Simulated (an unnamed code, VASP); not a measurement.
# The cost of calculations on W16Se31Cl

The system is a slab of composition W16Se31Cl. A run at the HSE06 level (48 atoms, 1×1×1 k mesh) finished in 80 s in the unnamed code, on one NVIDIA GB200 GPU and 8 threads of an Arm Neoverse V2.

Cell: 48 atoms, edges of 13.081, 13.081 and 18.000 Å, angles of 90°, 90° and 120°. Single point with forces, populations and analysis of states, computed with the unnamed code. Settings: plane waves to 420 eV with PAW; a 1×1×1 k mesh; spin-polarised. HSE06 took 80 s on one NVIDIA GB200 GPU and 8 threads of an Arm Neoverse V2. Result: largest force 0.145 eV/Å.

At one k point in this cell, the results of HSE06 may be off.

The cell is the same as above. Single point with forces, stress and populations, computed with VASP 6.6.1. Settings: plane waves to 400 eV with PAW (Cl, Se, W_sv); a 1×1×1 k mesh; spin-polarised; PBEsol. Result: largest force 0.073 eV/Å.

The HSE06 run was launched with `dft run in.yaml --threads 8 --pin off --max-ram 118750MiB --runs-dir r --events-out ev --progress --plain --backend cuda --devices 0, --max-vram 170GiB`.

Each time is the wall time of a single run on a host shared with other jobs, which makes it rough. Other jobs may have used the GPU too. The times of the unnamed code are those of a development build of December 2026. With spin, its times can include a search for a lower state. The results hold for the settings shown, and need not be converged.
